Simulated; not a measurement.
# CHBr2Cl: results and run times by method

CHBr2Cl (SMILES Br[CH-][Cl+]Br) has 5 atoms, and is taken here as neutral and with spin multiplicity 1. A run at the r²SCAN-D4/def2-SVP level (101 basis functions) finished in 1.5 s, on 1 thread of an Intel Xeon 6975P-C (Granite Rapids).

Neighbour distances: Br–Cl 2.62 Å, C–Br 1.87 Å, C–Cl 1.62 Å, C–H 1.08 Å. Single points, run with an electronic-structure code. Each run used 1 thread of an Intel Xeon 6975P-C (Granite Rapids).
- r²SCAN-D4 (def2-SVP, 101 functions; no search from other starts): 1.5 s; energy −5646.26355 hartree
- HF (STO-3G, 51 functions): 0.46 s; energy −5581.66416 hartree

No cost ratio is given, since the runs differ in settings.

The r²SCAN-D4/def2-SVP run was launched with `dft run input.yaml --threads 1 --pin off --max-ram 2610MiB --events-out events.jsonl --progress --plain --runs-dir runs`.

Each time is the wall time of a single run on a shared host, where other jobs can slow it. The times of the program are those of a development build of December 2026. Unless noted, its times include a search for a lower state from other starts. Results belong to these settings; their convergence is not shown here.
